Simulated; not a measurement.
Timings for Na4Li: PBE, PBE0 and more

Na4Li has 5 atoms, and is taken here with a charge of −1 and with spin multiplicity 3, which need not be its ground state. A run at the PBE0/def2-TZVPD level (157 basis functions) needed 15 s, on 4 threads of an Arm Neoverse V2.

Neighbour distances: Na–Na 3.43 to 3.60 Å, Na–Li 3.18 to 3.20 Å. Single points, run with an electronic-structure code. Settings: def2-TZVPD (157 functions); unrestricted; no search from other starts. Each run used 4 threads of an Arm Neoverse V2.

Method  Energy (hartree)  Wall time  Notes
PBE     −656.23282        9.0 s      started from an earlier run
r²SCAN  −656.57655        27 s       started from an earlier run
PBE0    −656.28881        15 s

No ratio to PBE is drawn for r²SCAN or PBE0, because of different settings or a start from an earlier run. The highest filled level lies above zero in at least one run, where the extra charge is then held only by the finite basis.

The PBE0 run was launched with:
    dft run in.yaml --threads 4 --pin off --events-out ev --progress --plain --max-ram 3916MiB

Times are wall-clock times, each measured once on a shared host, where other jobs can slow it. The program was a development build of December 2026, and later builds may differ in speed. The results hold for the settings shown, and need not be converged.
